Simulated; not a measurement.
# Timings for Cd3F4: PBE, RPA@PBE and more

Cd3F4 has 7 atoms, and is taken here with a charge of +1 and with spin multiplicity 2. A run at the RPA@PBE/def2-TZVP level (244 basis functions) finished in 24 s, on 4 threads of an Arm Neoverse V1, building on an earlier run. Every run below took under a minute.

Neighbour distances: Cd–Cd 3.08 to 3.52 Å, Cd–F 2.04 to 2.40 Å. Single points, computed with an electronic-structure code. Settings: unrestricted; no search from other starts. Each one ran with 4 threads of an Arm Neoverse V1.

| Method | Basis | Energy (hartree) | Correlation energy (hartree) | Wall time | Notes |
| --- | --- | --- | --- | --- | --- |
| PBE-D4 | def2-TZVP (244 functions) | −902.33449 | – | 8.0 s | core potential; started from an earlier run; also forces |
| r²SCAN-D4 | def2-TZVP (244 functions) | −902.71875 | – | 15 s | core potential; started from an earlier run |
| HF | STO-3G (101 functions) | −16627.04544 | – | 6.0 s |  |
| BHLYP-D4 | def2-TZVP (244 functions) | −902.29136 | – | 17 s | core potential; started from an earlier run |
| PBE0-D4 | def2-TZVP (244 functions) | −902.29414 | – | 15 s | core potential; started from an earlier run |
| r²SCANh-D4 | def2-TZVP (244 functions) | −902.64740 | – | 21 s | core potential; started from an earlier run |
| PBE-QIDH | def2-TZVP (244 functions) | −901.88816 | – | 24 s | 4 frozen orbitals; core potential; started from an earlier run |
| MP2 | def2-TZVP (244 functions) | −900.88827 | −2.47764 | 20 s | 4 frozen orbitals; core potential; started from an earlier run |
| RPA@PBE | def2-TZVP (244 functions) | −901.69642 | −3.44293 | 24 s | 4 frozen orbitals; core potential; started from an earlier run |

No ratio to PBE-D4/def2-TZVP is drawn for the higher levels, since the runs differ in settings.

The RPA@PBE/def2-TZVP run was launched with `dft run in.yaml --threads 4 --pin off --events-out ev --progress --plain --max-ram 4787MiB`.

Each time is the wall time of a single run on a host shared with other jobs, which makes it rough. The times of the program are those of a development build of December 2026. Results belong to these settings; their convergence is not shown here.
